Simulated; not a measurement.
What HF and r²SCAN cost for CHAlBF

CHAlBF (SMILES [F][Al]1[B+][CH]1) has 5 atoms, and is taken here with a charge of +1 and with spin multiplicity 2. A run at the r²SCAN-D4/def2-SVP level (65 basis functions) took 1.5 s, on 1 thread of an Intel Xeon 6975P-C (Granite Rapids).

Neighbour distances include: Al–F 1.62 Å, Al–C 2.07 Å, Al–B 2.05 Å, B–C 1.37 Å. Single points, computed with an electronic-structure code. Settings: unrestricted. Each run used 1 thread of an Intel Xeon 6975P-C (Granite Rapids).

Method     Basis                    Energy (hartree)  Wall time  Notes
r²SCAN-D4  def2-SVP (65 functions)  −405.14105        1.5 s      no search from other starts
HF         STO-3G (25 functions)    −399.10659        0.22 s

No cost ratio is given, since the runs differ in settings. ⟨S²⟩ of the unrestricted determinant reaches 0.98, against 0.75 for a pure spin state.

The r²SCAN-D4/def2-SVP run was launched with:
    dft run input.yaml --threads 1 --pin off --max-ram 2610MiB --events-out events.jsonl --progress --plain --runs-dir runs

Times are wall-clock times, each measured once on a host shared with other jobs, which makes it rough. The times of the program are those of a development build of December 2026. Unless noted, its times include a search for a lower state from other starts. The results hold for the settings shown, and need not be converged.
